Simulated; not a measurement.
The cost of calculations on C2F3O

C2F3O (SMILES O=C(F)[C+](F)F) has 6 atoms, and is taken here with a charge of +1 and with spin multiplicity 1. A run at the MP2/def2-TZVPP level (186 basis functions) finished in 15 s, on 1 thread of an Intel Xeon at 2.5 GHz (Skylake/Cascade Lake). Every run below took under a minute.

Neighbour distances: C–F 1.23 to 1.29 Å, C–O 1.17 Å, C–C 1.56 Å. Single points, run with an electronic-structure code. Each one ran with 1 thread of an Intel Xeon at 2.5 GHz (Skylake/Cascade Lake).

Method   Basis                       Energy (hartree)  Correlation energy (hartree)  HOMO–LUMO gap (eV)  Wall time  Notes
PBE0     def2-TZVPD (234 functions)  −450.30255        –                             5.03                29 s       also forces
MP2      def2-TZVPP (186 functions)  −449.96673        −1.24648                      –                   15 s       6 frozen orbitals
CCSD(T)  def2-SVP (84 functions)     −449.16411        −1.00862                      –                   22 s       6 frozen orbitals

No ratio to PBE0/def2-TZVPD is drawn for MP2/def2-TZVPP or CCSD(T)/def2-SVP, since the runs differ in settings.

Another geometry was used too. Neighbour distances: C–F 1.25 to 1.27 Å, C–O 1.17 Å, C–C 1.58 Å. Single point, computed with an electronic-structure code. Settings: def2-SVP (84 functions); no search from other starts. r²SCAN-D4 took 5.5 s on 1 thread of an Intel Xeon at 2.5 GHz (Skylake/Cascade Lake). Result: energy −450.00481 hartree, HOMO–LUMO gap 4.06 eV.

A busy host probably lengthened the run of r²SCAN-D4.

The MP2/def2-TZVPP run was launched with:
    dft run input.yaml --threads 1 --pin off --max-ram 2610MiB --events-out events.jsonl --progress --plain --runs-dir runs

Times are wall-clock times, each measured once on a host shared with other jobs, which makes it rough. The times of the program are those of a development build of December 2026. Unless noted, its times include a search for a lower state from other starts. The results hold for the settings shown, and need not be converged.
